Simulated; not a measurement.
# WOCl3F at 3 levels of theory: results, times and hardware

WOCl3F (SMILES [O]=[W]([F])([Cl])([Cl])[Cl]) has 6 atoms, and is taken here as neutral and with spin multiplicity 3, which need not be its ground state. A run at the CCSD(T)/def2-SVP level (114 basis functions) took 2.2 min, on 2 threads of an Arm Neoverse V2. Every run below took under five minutes.

Neighbour distances: W–Cl 2.30 to 2.46 Å, W–F 1.88 Å, W–O 1.67 Å. Single points, run with an electronic-structure code. Settings: unrestricted; core potential. Each one ran with 2 threads of an Arm Neoverse V2.

| Method | Basis | Energy (hartree) | Correlation energy (hartree) | Wall time | Notes |
| --- | --- | --- | --- | --- | --- |
| MP2 | def2-TZVPP (244 functions) | −1620.98679 | −1.52350 | 50 s | 17 frozen orbitals |
| CCSD(T) | def2-SVP (114 functions) | −1619.88287 | −1.14812 | 2.2 min | 17 frozen orbitals |

No cost ratio is given, since the runs differ in settings.

Another geometry was used too. Neighbour distances: W–Cl 2.29 Å, W–F 1.87 Å, W–O 1.67 Å. Single point, run with an electronic-structure code. Settings: def2-SVPD (162 functions); unrestricted; core potential. PBE0 took 23 s on 2 threads of an Arm Neoverse V2. Result: energy −1621.72207 hartree.

The CCSD(T)/def2-SVP run was launched with `dft run input.yaml --threads 2 --pin off --max-ram 5220MiB --events-out events.jsonl --progress --plain --runs-dir runs`.

Times are wall-clock times, each measured once on a shared host, where other jobs can slow it. The program was a development build of December 2026, and later builds may differ in speed. Unless noted, its times include a search for a lower state from other starts. The results hold for the settings shown, and need not be converged.
